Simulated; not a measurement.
# How long does CCSD(T) take for AgSe2?

AgSe2 has 3 atoms, and is taken here as neutral and with spin multiplicity 2. A run at the CCSD(T)/def2-SVP level (95 basis functions) needed 11 s, on 4 threads of an Arm Neoverse V2, building on an earlier run.

Neighbour distances: Ag–Se 2.62 Å, Se–Se 2.36 Å. Single points, run with an electronic-structure code. Settings: unrestricted; no search from other starts; core potential; started from an earlier run. Hardware for each run: 4 threads of an Arm Neoverse V2.
- PBE-D4 (def2-TZVP, 136 functions; also forces): 2.7 s; energy −4949.43014 hartree, dipole 3.50 D
- r²SCAN-D4 (def2-TZVP, 136 functions): 7.0 s; energy −4950.15484 hartree
- LC-ωPBE (def2-TZVP, 136 functions): 7.5 s; energy −4949.47410 hartree
- PBE0-D4 (def2-TZVP, 136 functions): 6.5 s; energy −4949.55883 hartree
- B2PLYP (def2-TZVP, 136 functions; 18 frozen orbitals): 7.0 s; energy −4949.22543 hartree
- CCSD(T) (def2-SVP, 95 functions; 18 frozen orbitals): 11 s; energy −4946.01034 hartree, correlation energy −0.79984 hartree

No ratio to PBE-D4/def2-TZVP is drawn for the higher levels, since the runs differ in settings.

The CCSD(T)/def2-SVP run was launched with `dft run in.yaml --threads 4 --pin off --events-out ev --progress --plain --max-ram 3916MiB`.

Each time is the wall time of a single run on a shared host, where other jobs can slow it. The program was a development build of December 2026, and later builds may differ in speed. The results hold for the settings shown, and need not be converged.
